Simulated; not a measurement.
# How long does HSE06 take for GeSi46C48?

The system is a supercell of composition GeSi46C48 with a charge of −2 per cell. A run at the HSE06 level (95 atoms, 1×1×1 shifted k mesh) finished in 5.6 min, on 8 threads of an Intel Xeon Platinum 8259CL (Cascade Lake). Every run below took under ten minutes.

Cell: 95 atoms, edges of 10.718, 10.718 and 10.129 Å, angles of 90°, 90° and 120°, 10.61 Å³ per atom. Single points with forces, computed with an electronic-structure code. Settings: a 1×1×1 shifted k mesh; no spin polarisation. Each one ran with 8 threads of an Intel Xeon Platinum 8259CL (Cascade Lake).
- r²SCAN (plane waves to 500 eV with PAW (an earlier set)): 32 s; gap 0.12 eV, largest force 0.200 eV/Å
- HSE06 (plane waves to 420 eV with PAW (an earlier set)): 5.6 min; gap 0.43 eV, largest force 0.130 eV/Å

No ratio is drawn from the two times, since the runs differ in settings.

The HSE06 run was launched with `dft run input.yaml --threads 8 --pin off --max-ram 19783MiB --backend cpu --events-out ev --progress --plain --runs-dir out`.

Each time is the wall time of a single run on a host shared with other jobs, which makes it rough. The program was a development build of December 2026, and later builds may differ in speed. Gaps lie between the cell's highest filled and lowest empty level on the k mesh. The results hold for the settings shown, and need not be converged.
